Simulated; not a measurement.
# CH6FSiSn at 2 levels of theory: results, times and hardware

CH6FSiSn (SMILES [CH3][SnH+][SiH2]F) has 10 atoms, and is taken here with a charge of +1 and with spin multiplicity 1. A run at the r²SCAN-D4/def2-SVP level (102 basis functions) finished in 0.94 s, on 2 threads of an Intel Xeon 6975P-C (Granite Rapids). Every run below took under ten seconds.

Neighbour distances include: Sn–Si 2.73 Å, Sn–C 2.20 Å, Si–F 1.59 Å, Sn–H 1.79 Å. Single points, run with an electronic-structure code. Hardware for each run: 2 threads of an Intel Xeon 6975P-C (Granite Rapids).
- r²SCAN-D4 (def2-SVP, 102 functions; no search from other starts; core potential): 0.94 s; energy −644.87616 hartree, HOMO–LUMO gap 3.20 eV
- HF (STO-3G, 52 functions): 0.30 s; energy −6387.69216 hartree

No ratio is drawn from the two times, since the runs differ in settings.

The r²SCAN-D4/def2-SVP run was launched with `dft run input.yaml --threads 2 --pin off --max-ram 4350MiB --events-out events.jsonl --progress --plain --runs-dir runs`.

Times are wall-clock times, each measured once on a host shared with other jobs, which makes it rough. The times of the program are those of a development build of December 2026. Unless noted, its times include a search for a lower state from other starts. The results hold for the settings shown, and need not be converged.
